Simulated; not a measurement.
# C4H5NO2Si at 3 levels of theory: results, times and hardware

C4H5NO2Si (SMILES O=Cc1cnc([SiH3])o1) has 13 atoms, and is taken here as neutral and with spin multiplicity 1. A run at the CCSD(T)/def2-SVP level (141 basis functions) finished in 20 s, on 2 threads of an Intel Xeon 6975P-C (Granite Rapids).

Neighbour distances include: Si–C 1.89 Å, C–O 1.21 to 1.37 Å, C–N 1.31 to 1.37 Å, C–C 1.38 to 1.46 Å. Single points, run with an electronic-structure code. Hardware for each run: 2 threads of an Intel Xeon 6975P-C (Granite Rapids).

| Method | Basis | Energy (hartree) | Correlation energy (hartree) | Wall time | Notes |
| --- | --- | --- | --- | --- | --- |
| MP2 | def2-TZVPP (329 functions) | −649.00213 | −1.39794 | 12 s | 12 frozen orbitals |
| CCSD(T) | def2-SVP (141 functions) | −648.30383 | −1.21926 | 20 s | 12 frozen orbitals |

No ratio is drawn from the two times, since the runs differ in settings.

Another geometry was used too. Neighbour distances include: Si–C 1.88 Å, C–O 1.20 to 1.36 Å, C–N 1.31 to 1.35 Å, C–C 1.38 to 1.45 Å. Single point, computed with an electronic-structure code. Settings: def2-SVP (141 functions); no search from other starts. r²SCAN-D4 took 1.9 s on 2 threads of an Intel Xeon 6975P-C (Granite Rapids). Result: energy −649.51265 hartree, HOMO–LUMO gap 3.40 eV.

The CCSD(T)/def2-SVP run was launched with `dft run input.yaml --threads 2 --pin off --max-ram 5220MiB --events-out events.jsonl --progress --plain --runs-dir runs`.

Each time is the wall time of a single run on a shared host, where other jobs can slow it. The times of the program are those of a development build of December 2026. Unless noted, its times include a search for a lower state from other starts. Results belong to these settings; their convergence is not shown here.
